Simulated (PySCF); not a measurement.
# What PBE0 and B3LYP cost for C9H19GeN

C9H19GeN (SMILES C[CH]1CC[CH2][GeH]1[N]1CCCC1) has 30 atoms, and is taken here as neutral and with spin multiplicity 1. An NMR calculation at the B3LYP/pcSseg-1 level (306 basis functions) took 64 s in PySCF, on 2 threads of an Intel Xeon Platinum 8581C (Emerald Rapids). Every run below took under five minutes.

Neighbour distances include: Ge–N 1.85 Å, Ge–C 1.96 to 1.97 Å, C–N 1.45 Å, C–C 1.52 to 1.54 Å. NMR calculations, computed with PySCF 2.14.0 (with in-house routines). Settings: pcSseg-1 (306 functions); density fitting. Hardware for each run: 2 threads of an Intel Xeon Platinum 8581C (Emerald Rapids).

| Method | Mean C shielding (ppm) | Mean H shielding (ppm) | HOMO–LUMO gap (eV) | Wall time | Notes |
| --- | --- | --- | --- | --- | --- |
| B3LYP | 145.8 | 29.54 | 6.66 | 64 s |  |
| PBE0 | 152.2 | 29.44 | 7.14 | 76 s | also field gradients and fields on a grid |

No ratio is drawn from the two times, since the runs differ in settings.

Times are wall-clock times, each measured once on a host shared with other jobs, which makes it rough. Results belong to these settings; their convergence is not shown here.
